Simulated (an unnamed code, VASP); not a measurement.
# How long does HSE06 take for Ba3Sr3Hf6O18?

The system is an interface cell of composition Ba3Sr3Hf6O18. A run at the HSE06 level (30 atoms, 6×6×1 k mesh) finished in 15 min in the unnamed code, on 4 threads of an Intel Xeon at 2.5 GHz (Skylake/Cascade Lake).

Cell: 30 atoms, edges of 4.106, 4.106 and 24.867 Å, angles of 90°. Single point with fields on a grid, run with the unnamed code. Settings: plane waves to 420 eV with PAW (an earlier set); a 6×6×1 k mesh; no spin polarisation. HSE06 took 15 min on 4 threads of an Intel Xeon at 2.5 GHz (Skylake/Cascade Lake). Result: gap 5.18 eV.

The cell is the same as above. Single point with forces and stress, run with VASP 6.6.1. Settings: plane waves to 520 eV with PAW (Ba_sv, Hf_pv, O, Sr_sv); a 6×6×1 k mesh; no spin polarisation. PBEsol result: gap 3.49 eV, largest force 0.045 eV/Å.

The HSE06 run was launched with `dft run input.yaml --threads 4 --pin off --max-ram 12288MiB --backend cpu --events-out ev --progress --plain --runs-dir out`.

Each time is the wall time of a single run on a shared host, where other jobs can slow it. The unnamed code was a development build of December 2026, and later builds may differ in speed. Gaps lie between the cell's highest filled and lowest empty level on the k mesh. The results hold for the settings shown, and need not be converged.
